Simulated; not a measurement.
# Hf27SiH4O54: results and run times by method

The system is a slab of composition Hf27SiH4O54. A run at the HSE06-D3(BJ) level (86 atoms, 1×1×1 k mesh) needed 45 s, on one NVIDIA H100 GPU and 4 threads of an AMD EPYC 7R13 (Zen 3). Every run below took under a minute.

Cell: 86 atoms, edges of 10.776, 10.776 and 22.832 Å, angles of 90°, 90° and 60°. Single points, run with an electronic-structure code. Settings: a 1×1×1 k mesh; no spin polarisation. Each run used one NVIDIA H100 GPU and 4 threads of an AMD EPYC 7R13 (Zen 3).
- PBE (plane waves to 420 eV with PAW; also forces): 12 s; gap 3.36 eV, largest force 0.618 eV/Å
- r²SCAN (plane waves to 500 eV with PAW; also forces): 10 s; gap 3.85 eV, largest force 0.767 eV/Å
- HSE06-D3(BJ) (plane waves to 420 eV with PAW): 45 s; gap 4.84 eV

No ratio to PBE is drawn for r²SCAN or HSE06-D3(BJ), since the runs differ in settings. The gap is 1.48 eV wider with HSE06-D3(BJ) than with PBE. The forces show that the atoms are well away from equilibrium.

Each time is the wall time of a single run on a host shared with other jobs, which makes it rough. Other jobs may have used the GPU too. The program was a development build of December 2026, and later builds may differ in speed. Gaps lie between the cell's highest filled and lowest empty level on the k mesh. The results hold for the settings shown, and need not be converged.
